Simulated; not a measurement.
# C2H5ClSn: results and run times by method

C2H5ClSn (SMILES C[CH](Cl)[SnH]) has 9 atoms, and is taken here as neutral and with spin multiplicity 1. A run at the r²SCAN-D4/def2-SVP level (97 basis functions) needed 1.5 s, on 2 threads of an Arm Neoverse V2. Every run below took under ten seconds.

Neighbour distances include: Sn–C 2.29 Å, C–Cl 1.81 Å, C–C 1.52 Å, Sn–H 1.83 Å. Single points, computed with an electronic-structure code. Each one ran with 2 threads of an Arm Neoverse V2.
- r²SCAN-D4 (def2-SVP, 97 functions; no search from other starts; core potential): 1.5 s; energy −753.47316 hartree
- HF (STO-3G, 51 functions): 0.32 s; energy −6495.54385 hartree

No ratio is drawn from the two times, since the runs differ in settings.

The r²SCAN-D4/def2-SVP run was launched with `dft run input.yaml --threads 2 --pin off --max-ram 4350MiB --events-out events.jsonl --progress --plain --runs-dir runs`.

Each time is the wall time of a single run on a shared host, where other jobs can slow it. The times of the program are those of a development build of December 2026. Unless noted, its times include a search for a lower state from other starts. Results belong to these settings; their convergence is not shown here.
